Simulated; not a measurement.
# The cost of calculations on CH3AlFSi

CH3AlFSi has 7 atoms, and is taken here with a charge of +1 and with spin multiplicity 1. A run at the r²SCAN-D4/def2-SVP level (79 basis functions) finished in 1.1 s, on 1 thread of an Intel Xeon 6975P-C (Granite Rapids). Every run below took under ten seconds.

Neighbour distances: Al–Si 2.52 Å, Al–F 1.68 Å, Al–C 1.96 Å, C–H 1.09 to 1.10 Å. Single points, computed with an electronic-structure code. Each run used 1 thread of an Intel Xeon 6975P-C (Granite Rapids).

| Method | Basis | Energy (hartree) | HOMO–LUMO gap (eV) | Wall time | Notes |
| --- | --- | --- | --- | --- | --- |
| r²SCAN-D4 | def2-SVP (79 functions) | −670.97818 | 0.91 | 1.1 s | no search from other starts |
| HF | STO-3G (31 functions) | −661.60988 | – | 0.14 s |  |

No ratio is drawn from the two times, since the runs differ in settings.

The r²SCAN-D4/def2-SVP run was launched with `dft run input.yaml --threads 1 --pin off --max-ram 2610MiB --events-out events.jsonl --progress --plain --runs-dir runs`.

Times are wall-clock times, each measured once on a shared host, where other jobs can slow it. The program was a development build of December 2026, and later builds may differ in speed. Unless noted, its times include a search for a lower state from other starts. Results belong to these settings; their convergence is not shown here.
